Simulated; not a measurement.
The cost of calculations on In31SiO48

The system is a supercell of composition In31SiO48. A run at the HSE06 level (80 atoms, 1×1×1 k mesh) needed 2.3 min, on 8 threads of an AMD EPYC 9R45 (Zen 5), building on an earlier run. Every run below took under five minutes.

Cell: 80 atoms, edges of 10.289 Å, angles of 90°, 13.61 Å³ per atom. Single points with forces, computed with an electronic-structure code. Settings: spin-polarised; total moment held. Each one ran with 8 threads of an AMD EPYC 9R45 (Zen 5).

Method  Basis                         k mesh         Gap (eV)  Largest force (eV/Å)  Net moment (μB)  Wall time  Notes
PBE     PAW (an earlier set), 420 eV  2×2×2 shifted  0.02      0.055                 1.00             70 s       started from an earlier run; also populations, field gradients and analysis of states
r²SCAN  PAW (an earlier set), 500 eV  1×1×1          0.04      0.249                 1.00             17 s
HSE06   PAW (an earlier set), 420 eV  1×1×1          0.25      0.308                 1.00             2.3 min    started from an earlier run; also populations, field gradients and analysis of states

No ratio to PBE is drawn for r²SCAN or HSE06, since the runs differ in settings. At one k point in this cell, the results of HSE06 may be off.

The HSE06 run was launched with:
    dft run input.yaml --threads 8 --pin off --max-ram 19783MiB --backend cpu --events-out ev --progress --plain --runs-dir out

Times are wall-clock times, each measured once on a shared host, where other jobs can slow it. The program was a development build of December 2026, and later builds may differ in speed. With spin, its times can include a search for a lower state. Gaps lie between the cell's highest filled and lowest empty level on the k mesh. The results hold for the settings shown, and need not be converged.
